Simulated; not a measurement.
# What PBE and r²SCAN cost for PbSi2C3

The system is a crystal of composition PbSi2C3. A relaxation of cell and atoms at the r²SCAN level (12 atoms, 6×6×6 k mesh) needed 89 s, on 2 threads of an Intel Xeon 6975P-C (Granite Rapids). Every run below took under five minutes.

Starting cell: 12 atoms, space group P31m, edges of 5.408, 5.711 and 5.711 Å, angles of 120°, 90° and 90°, 12.73 Å³ per atom. Relaxation of cell and atoms, run with an electronic-structure code. Settings: plane waves to 500 eV with PAW; a 6×6×6 k mesh; no spin polarisation. r²SCAN took 89 s on 2 threads of an Intel Xeon 6975P-C (Granite Rapids). Result: relaxed volume 12.66 Å³/atom, gap 1.79 eV.

Starting cell: 12 atoms, space group P31m, edges of 5.444, 5.750 and 5.750 Å, angles of 120°, 90° and 90°, 12.99 Å³ per atom. Relaxation of cell and atoms, run with an electronic-structure code. Settings: plane waves to 420 eV with PAW; a 6×6×6 k mesh; no spin polarisation. PBE took 2.1 min on 2 threads of an Intel Xeon Platinum 8488C (Sapphire Rapids). Result: relaxed volume 12.89 Å³/atom, gap 1.49 eV.

The r²SCAN run was launched with `dft run input.yaml --threads 2 --pin off --max-ram 5120MiB --backend cpu --events-out ev --progress --plain --runs-dir out`.

Each time is the wall time of a single run on a shared host, where other jobs can slow it. The times of the program are those of a development build of December 2026. Gaps are read on the k mesh, which can miss the band edges. The results hold for the settings shown, and need not be converged.
